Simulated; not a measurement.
# What PBE0 and CCSD(T) cost for CBF3Ga

CBF3Ga (SMILES FB(F)[C+](F)[Ga]) has 6 atoms, and is taken here with a charge of +1 and with spin multiplicity 3, which need not be its ground state. A run at the CCSD(T)/def2-SVP level (102 basis functions) took 47 s, on 1 thread of an Intel Xeon 6975P-C (Granite Rapids).

Neighbour distances: Ga–C 2.12 Å, C–F 1.28 Å, B–F 1.29 to 1.33 Å, B–C 1.57 Å. Single points, computed with an electronic-structure code. Settings: unrestricted. Each one ran with 1 thread of an Intel Xeon 6975P-C (Granite Rapids).

| Method | Basis | Energy (hartree) | Correlation energy (hartree) | Wall time | Notes |
| --- | --- | --- | --- | --- | --- |
| PBE0 | def2-TZVPD (248 functions) | −2286.63320 | – | 21 s | also forces |
| MP2 | def2-TZVPP (203 functions) | −2285.19988 | −1.12019 | 13 s | 14 frozen orbitals |
| CCSD(T) | def2-SVP (102 functions) | −2284.31055 | −0.93188 | 47 s | 14 frozen orbitals |

No ratio to PBE0/def2-TZVPD is drawn for MP2/def2-TZVPP or CCSD(T)/def2-SVP, since the runs differ in settings.

The CCSD(T)/def2-SVP run was launched with `dft run input.yaml --threads 1 --pin off --max-ram 2610MiB --events-out events.jsonl --progress --plain --runs-dir runs`.

Each time is the wall time of a single run on a host shared with other jobs, which makes it rough. The program was a development build of December 2026, and later builds may differ in speed. Unless noted, its times include a search for a lower state from other starts. Results belong to these settings; their convergence is not shown here.
